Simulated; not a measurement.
# GeH4SO: results and run times by method

GeH4SO has 7 atoms, and is taken here as neutral and with spin multiplicity 1. A run at the CCSD(T)/def2-TZVP level (140 basis functions) took 17 s, on 2 threads of an Intel Xeon Platinum 8259CL (Cascade Lake). Every run below took under a minute.

Neighbour distances include: Ge–S 2.79 Å, Ge–O 1.83 Å, Ge–H 1.60 Å, S–H 1.34 Å. Single points, computed with an electronic-structure code. Each run used 2 threads of an Intel Xeon Platinum 8259CL (Cascade Lake).
- PBE0 (def2-TZVPD, 176 functions; also forces): 4.8 s; energy −2552.38789 hartree, HOMO–LUMO gap 5.10 eV, dipole 1.97 D
- CCSD(T) (def2-TZVP, 140 functions; 15 frozen orbitals): 17 s; energy −2550.85270 hartree, correlation energy −0.72297 hartree

No ratio is drawn from the two times, since the runs differ in settings.

The CCSD(T)/def2-TZVP run was launched with `dft run input.yaml --threads 2 --pin off --max-ram 4350MiB --events-out events.jsonl --progress --plain --runs-dir runs`.

Times are wall-clock times, each measured once on a shared host, where other jobs can slow it. The program was a development build of December 2026, and later builds may differ in speed. Unless noted, its times include a search for a lower state from other starts. The results hold for the settings shown, and need not be converged.
